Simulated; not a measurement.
# CuNH3F at 14 levels of theory: results, times and hardware

CuNH3F has 6 atoms, and is taken here as neutral and with spin multiplicity 1. A run at the CCSD(T)/def2-TZVPD level (152 basis functions) needed 18 s, on 4 threads of an Arm Neoverse V1, building on an earlier run. Every run below took under a minute.

Neighbour distances: Cu–F 1.77 Å, Cu–N 1.91 Å, N–H 1.03 Å. Single points, run with an electronic-structure code. Settings: no search from other starts. Hardware for each run: 4 threads of an Arm Neoverse V1.

| Method | Basis | Energy (hartree) | Correlation energy (hartree) | HOMO–LUMO gap (eV) | Wall time | Notes |
| --- | --- | --- | --- | --- | --- | --- |
| LDA | def2-TZVP (125 functions) | −1793.19866 | – | 3.48 | 0.50 s | started from an earlier run |
| PBE-D4 | def2-TZVP (125 functions) | −1796.65499 | – | 3.32 | 0.80 s | started from an earlier run |
| B97M-V | def2-TZVP (125 functions) | −1796.66809 | – | 3.62 | 3.3 s | started from an earlier run |
| r²SCAN-D4 | def2-TZVP (125 functions) | −1796.97143 | – | 4.06 | 1.7 s | started from an earlier run |
| HF | 6-31G (51 functions) | −1794.27554 | – | 11.05 | 0.20 s |  |
| BHLYP-D4 | def2-TZVP (125 functions) | −1796.91788 | – | 7.63 | 1.1 s | started from an earlier run |
| ωB97M-V | def2-TZVP (125 functions) | −1796.90952 | – | 9.58 | 3.7 s | started from an earlier run |
| ωB97X-V | def2-TZVP (125 functions) | −1796.83869 | – | 9.99 | 3.2 s | started from an earlier run |
| PBE-QIDH | def2-TZVP (125 functions) | −1796.34332 | – | – | 1.9 s | 11 frozen orbitals; started from an earlier run |
| MP2 | def2-TZVP (125 functions) | −1795.61508 | −0.94000 | – | 0.75 s | 11 frozen orbitals; started from an earlier run |
| RPA@PBE | def2-TZVP (125 functions) | −1795.89437 | −1.28721 | – | 1.6 s | 11 frozen orbitals; started from an earlier run |
| CCSD(T) | def2-TZVPD (152 functions) | −1795.60239 | −0.92448 | – | 18 s | 11 frozen orbitals; started from an earlier run |

No ratio to PBE-D4/def2-TZVP is drawn for the higher levels, because of different settings or a start from an earlier run.

Neighbour distances at the start: Cu–F 1.75 Å, Cu–N 1.91 Å, N–H 1.03 Å. Geometry optimisations, computed with an electronic-structure code.

| Method | Basis | Energy (hartree) | Dipole (D) | Wall time | Hardware | Notes |
| --- | --- | --- | --- | --- | --- | --- |
| PBE-D4 | def2-SVP (74 functions) | −1796.19756 | 8.05 | 4.1 s | 2 threads, Arm Neoverse V2 |  |
| r²SCAN-D4 | def2-TZVPP (168 functions) | −1796.97764 | 8.26 | 14 s | 4 threads, Arm Neoverse V2 |  |
| PBE0-D4 | def2-TZVPP (168 functions) | −1796.65361 | 8.54 | 18 s | 4 threads, Arm Neoverse N1 |  |
| B2PLYP | def2-TZVPP (168 functions) | −1796.68868 | – | 39 s | 4 threads, Arm Neoverse V2 | 11 frozen orbitals |

No ratio to PBE-D4/def2-SVP is drawn for r²SCAN-D4/def2-TZVPP, PBE0-D4/def2-TZVPP or B2PLYP/def2-TZVPP, since the runs differ in hardware and settings.

The CCSD(T)/def2-TZVPD run was launched with `dft run in.yaml --threads 4 --pin off --events-out ev --progress --plain --max-ram 3916MiB`.

Each time is the wall time of a single run on a shared host, where other jobs can slow it. The program was a development build of December 2026, and later builds may differ in speed. Unless noted, its times include a search for a lower state from other starts. Results belong to these settings; their convergence is not shown here.
